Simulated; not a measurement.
# What PBE and r²SCAN cost for Au2Pb

The system is a crystal of composition Au2Pb. A run at the r²SCAN level (12 atoms, 6×6×4 k mesh) needed 98 s, on 1 thread of an Intel Xeon Platinum 8375C (Ice Lake). Every run below took under five minutes.

Cell: 12 atoms, space group P6_3/mmc, edges of 5.775, 5.775 and 9.266 Å, angles of 90°, 90° and 120°, 22.30 Å³ per atom. Single points with forces and stress, computed with an electronic-structure code. Settings: a 6×6×4 k mesh; no spin polarisation. Each one ran with 1 thread of an Intel Xeon Platinum 8375C (Ice Lake).

| Method | Basis | Gap (eV) | Pressure (GPa) | Largest force (eV/Å) | Wall time |
| --- | --- | --- | --- | --- | --- |
| PBE | PAW, 420 eV | none | 0.0 | 0.011 | 48 s |
| r²SCAN | PAW, 500 eV | none | −2.4 | 0.065 | 98 s |

No cost ratio is given, since the runs differ in settings.

The r²SCAN run was launched with `dft run input.yaml --threads 1 --pin off --max-ram 2560MiB --backend cpu --events-out ev --progress --plain --runs-dir out`.

Times are wall-clock times, each measured once on a host shared with other jobs, which makes it rough. The program was a development build of December 2026, and later builds may differ in speed. Results belong to these settings; their convergence is not shown here.
